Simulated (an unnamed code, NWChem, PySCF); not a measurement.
# Timings for C2H8S2Si: PBE, CCSD(T) and more

C2H8S2Si (SMILES CSCS[SiH3]) has 13 atoms, and is taken here as neutral and with spin multiplicity 1. A run at the CCSD(T)/def2-TZVPP level (300 basis functions) took 6.5 min in the unnamed code, on 4 threads of an Arm Neoverse V1.

Neighbour distances: Si–S 2.14 Å, C–S 1.79 to 1.82 Å, Si–H 1.48 to 1.49 Å, C–H 1.09 Å. Single points, run with the unnamed code. Each run used 4 threads of an Arm Neoverse V1.

| Method | Basis | Energy (hartree) | Correlation energy (hartree) | HOMO–LUMO gap (eV) | Dipole (D) | Wall time | Notes |
| --- | --- | --- | --- | --- | --- | --- | --- |
| PBE-D4 | def2-TZVPP (300 functions) | −1166.38463 | – | 4.48 | 1.18 | 4.3 s | also forces |
| r²SCAN-D4 | def2-TZVPP (300 functions) | −1166.85355 | – | 4.95 | 1.20 | 8.5 s | also forces |
| PBE0-D4 | def2-TZVPP (300 functions) | −1166.49389 | – | 6.60 | – | 6.0 s |  |
| ωB97M-V | def2-TZVPP (300 functions) | −1166.86306 | – | 10.65 | 1.09 | 21 s | also forces |
| ωB97X-V | def2-TZVPP (300 functions) | −1166.79604 | – | 11.05 | – | 14 s |  |
| B2PLYP | def2-TZVPP (300 functions) | −1166.52477 | – | – | – | 9.5 s | 17 frozen orbitals |
| MP2 | def2-QZVPP (564 functions) | −1165.40063 | −0.90108 | – | – | 45 s | 17 frozen orbitals |
| CCSD(T) | def2-TZVPP (300 functions) | −1165.41077 | −0.94653 | – | – | 6.5 min | 17 frozen orbitals |

With matching settings and hardware, r²SCAN-D4/def2-TZVPP took about 2.0 times as long as PBE-D4/def2-TZVPP, and ωB97M-V/def2-TZVPP about 4.8 times. No ratio to PBE-D4/def2-TZVPP is drawn for the other higher levels, since the runs differ in settings.

Another geometry was used too. Neighbour distances: Si–S 2.15 Å, C–S 1.80 to 1.83 Å, Si–H 1.49 Å, C–H 1.10 Å. NMR calculations, run with PySCF 2.14.0 (with in-house routines). Settings: pcSseg-1 (146 functions); density fitting. Each run used 1 thread of an Arm Neoverse V1.

| Method | Mean C shielding (ppm) | Mean H shielding (ppm) | HOMO–LUMO gap (eV) |
| --- | --- | --- | --- |
| PBE | 148.9 | 27.83 | 4.62 |
| B3LYP | 149.0 | 28.13 | 6.32 |

Neighbour distances: Si–S 2.14 Å, C–S 1.79 to 1.82 Å, Si–H 1.48 to 1.49 Å, C–H 1.09 Å. Single points with forces, computed with NWChem 7.3.0. Settings: 6-31G* (98 functions). Hardware for each run: 1 thread of an AMD EPYC 9R45 (Zen 5).

| Method | Energy (hartree) | HOMO–LUMO gap (eV) | Dipole (D) |
| --- | --- | --- | --- |
| BP86 | −1166.95298 | 4.70 | 1.16 |
| B3LYP | −1166.90283 | 6.40 | 1.08 |

On like hardware and at like settings, B3LYP took about as long as BP86.

The CCSD(T)/def2-TZVPP run was launched with `dft run in.yaml --threads 4 --pin off --events-out ev --progress --plain --max-ram 10444MiB`.

Each time is the wall time of a single run on a shared host, where other jobs can slow it. The unnamed code was a development build of December 2026, and later builds may differ in speed. Unless noted, its times include a search for a lower state from other starts. Results belong to these settings; their convergence is not shown here.
